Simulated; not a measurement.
# How long does CCSD(T) take for CH2OZn?

CH2OZn has 5 atoms, and is taken here with a charge of +1 and with spin multiplicity 2. A run at the CCSD(T)/def2-TZVPP level (154 basis functions) finished in 92 s, on 2 threads of an Arm Neoverse V2. Every run below took under five minutes.

Neighbour distances: C–O 1.20 Å, C–H 1.11 Å. No bond of normal length joins CH2O and Zn, which come within 3.34 Å. Single points, computed with an electronic-structure code. Settings: unrestricted. Each run used 2 threads of an Arm Neoverse V2.

| Method | Basis | Energy (hartree) | Correlation energy (hartree) | Wall time | Notes |
| --- | --- | --- | --- | --- | --- |
| PBE-D4 | def2-TZVPP (154 functions) | −1893.23767 | – | 5.0 s |  |
| r²SCAN-D4 | def2-TZVPP (154 functions) | −1893.54646 | – | 11 s |  |
| B3LYP-D4 | def2-TZVPP (154 functions) | −1893.68696 | – | 5.5 s |  |
| PBE0-D4 | def2-TZVPP (154 functions) | −1893.24946 | – | 3.1 s |  |
| ωB97M-V | def2-TZVPP (154 functions) | −1893.48299 | – | 13 s |  |
| B2PLYP | def2-TZVPP (154 functions) | −1893.26481 | – | 10 s | 11 frozen orbitals |
| MP2 | def2-QZVPP (274 functions) | −1892.40057 | −0.89756 | 48 s | 11 frozen orbitals |
| CCSD(T) | def2-TZVPP (154 functions) | −1892.29074 | −0.83367 | 92 s | 11 frozen orbitals |

No ratio to PBE-D4/def2-TZVPP is drawn for the higher levels, because of different settings or searches for a lower state.

The CCSD(T)/def2-TZVPP run was launched with `dft run in.yaml --threads 2 --pin off --events-out ev --progress --plain --max-ram 4352MiB`.

Each time is the wall time of a single run on a host shared with other jobs, which makes it rough. The times of the program are those of a development build of December 2026. Unless noted, its times include a search for a lower state from other starts. Results belong to these settings; their convergence is not shown here.
